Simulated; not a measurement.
# The cost of calculations on TaNH4OF4

TaNH4OF4 has 11 atoms, and is taken here as neutral and with spin multiplicity 1. A geometry optimisation at the PBE0/def2-SVP level (136 basis functions) needed 1.9 min, on 4 threads of an Arm Neoverse V1. Every run below took under five minutes.

Neighbour distances at the start: Ta–F 1.86 to 1.89 Å, Ta–O 1.97 Å, O–H 0.96 Å, N–H 1.02 to 1.04 Å. No bond of normal length joins TaHOF4 and NH3, which come within 2.22 Å. Geometry optimisation, run with an electronic-structure code. Settings: def2-SVP (136 functions); core potential. PBE0 took 1.9 min on 4 threads of an Arm Neoverse V1. Result: energy −588.19764 hartree, dipole 6.50 D.

Neighbour distances at the start: Ta–F 1.89 to 1.92 Å, Ta–O 1.86 Å, O–H 0.97 Å, N–H 1.03 to 1.04 Å. No bond of normal length joins TaHOF4 and NH3, which come within 2.13 Å. Geometry optimisation, run with an electronic-structure code. Settings: def2-SVP (136 functions); core potential. PBE-D4 took 23 s on 4 threads of an Arm Neoverse V2. Result: energy −588.26745 hartree, dipole 1.69 D.

The PBE0 run was launched with `dft run input.yaml --threads 4 --pin off --max-ram 5120MiB --backend cpu --events-out ev --progress --plain --runs-dir out`.

Each time is the wall time of a single run on a host shared with other jobs, which makes it rough. The program was a development build of December 2026, and later builds may differ in speed. Unless noted, its times include a search for a lower state from other starts. Results belong to these settings; their convergence is not shown here.
